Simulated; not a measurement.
# C4H3BBrF at 2 levels of theory: results, times and hardware

C4H3BBrF (SMILES FC1=CC=C(Br)B1) has 10 atoms, and is taken here as neutral and with spin multiplicity 1. A run at the r²SCAN-D4/def2-SVP level (131 basis functions) took 3.3 s, on 2 threads of an Intel Xeon Platinum 8259CL (Cascade Lake). Every run below took under ten seconds.

Neighbour distances include: C–Br 1.89 Å, C–F 1.35 Å, C–C 1.34 to 1.48 Å, B–C 1.57 to 1.58 Å. Single points, computed with an electronic-structure code. Each run used 2 threads of an Intel Xeon Platinum 8259CL (Cascade Lake).
- r²SCAN-D4 (def2-SVP, 131 functions; no search from other starts): 3.3 s; energy −2852.32176 hartree, HOMO–LUMO gap 1.24 eV
- HF (STO-3G, 51 functions): 0.55 s; energy −2818.37332 hartree

No ratio is drawn from the two times, since the runs differ in settings.

The r²SCAN-D4/def2-SVP run was launched with `dft run input.yaml --threads 2 --pin off --max-ram 5220MiB --events-out events.jsonl --progress --plain --runs-dir runs`.

Times are wall-clock times, each measured once on a shared host, where other jobs can slow it. The times of the program are those of a development build of December 2026. Unless noted, its times include a search for a lower state from other starts. Results belong to these settings; their convergence is not shown here.
